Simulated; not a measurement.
# Timings for CH11BO2Si3: r²SCAN, CCSD(T) and more

CH11BO2Si3 (SMILES BC[SiH2]O[SiH2]O[SiH3]) has 18 atoms, and is taken here as neutral and with spin multiplicity 1. A run at the CCSD(T)/def2-SVP level (165 basis functions) took 34 s, on 4 threads of an Arm Neoverse V2. Every run below took under a minute.

Neighbour distances include: Si–O 1.65 to 1.66 Å, Si–C 1.89 Å, B–C 1.54 Å, Si–H 1.48 to 1.49 Å. Single points, computed with an electronic-structure code. Each one ran with 4 threads of an Arm Neoverse V2.
- PBE0 (def2-SVPD, 246 functions; also forces): 7.8 s; energy −1087.59838 hartree, HOMO–LUMO gap 6.90 eV, dipole 1.11 D
- MP2 (def2-TZVPP, 404 functions; 19 frozen orbitals): 9.9 s; energy −1086.91643 hartree, correlation energy −1.11443 hartree
- CCSD(T) (def2-SVP, 165 functions; 19 frozen orbitals): 34 s; energy −1086.20708 hartree, correlation energy −0.99326 hartree

No ratio to PBE0/def2-SVPD is drawn for MP2/def2-TZVPP or CCSD(T)/def2-SVP, since the runs differ in settings.

Another geometry was used too. Neighbour distances include: Si–O 1.61 to 1.62 Å, Si–C 1.92 Å, B–C 1.54 Å, Si–H 1.45 to 1.47 Å. Single point, computed with an electronic-structure code. Settings: def2-SVP (165 functions); no search from other starts. r²SCAN-D4 took 2.1 s on 4 threads of an Arm Neoverse V2. Result: energy −1087.99439 hartree.

The CCSD(T)/def2-SVP run was launched with `dft run input.yaml --threads 4 --pin off --max-ram 7830MiB --events-out events.jsonl --progress --plain --runs-dir runs`.

Times are wall-clock times, each measured once on a shared host, where other jobs can slow it. The program was a development build of December 2026, and later builds may differ in speed. Unless noted, its times include a search for a lower state from other starts. Results belong to these settings; their convergence is not shown here.
